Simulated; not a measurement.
# Ge4H4: results and run times by method

Ge4H4 has 8 atoms, and is taken here as neutral and with spin multiplicity 1. A run at the PBE0-D4/def2-TZVPD level (252 basis functions) needed 4.6 s, on 4 threads of an Intel Xeon 6975P-C (Granite Rapids). Every run below took under a minute.

Neighbour distances: Ge–Ge 2.50 to 2.95 Å, Ge–H 1.61 to 1.62 Å. Single points, computed with an electronic-structure code. Settings: def2-TZVPD (252 functions); no search from other starts. Each run used 4 threads of an Intel Xeon 6975P-C (Granite Rapids).

| Method | Energy (hartree) | HOMO–LUMO gap (eV) | Wall time | Notes |
| --- | --- | --- | --- | --- |
| PBE-D4 | −8309.13207 | 0.43 | 1.9 s | started from an earlier run |
| PBE0-D4 | −8309.32160 | 1.62 | 4.6 s |  |
| ωB97X-V | −8309.55731 | 4.93 | 14 s | started from an earlier run |

No ratio to PBE-D4 is drawn for PBE0-D4 or ωB97X-V, because of different settings or a start from an earlier run.

The PBE0-D4 run was launched with `dft run in.yaml --threads 4 --pin off --events-out ev --progress --plain --max-ram 4787MiB`.

Each time is the wall time of a single run on a host shared with other jobs, which makes it rough. The program was a development build of December 2026, and later builds may differ in speed. Results belong to these settings; their convergence is not shown here.
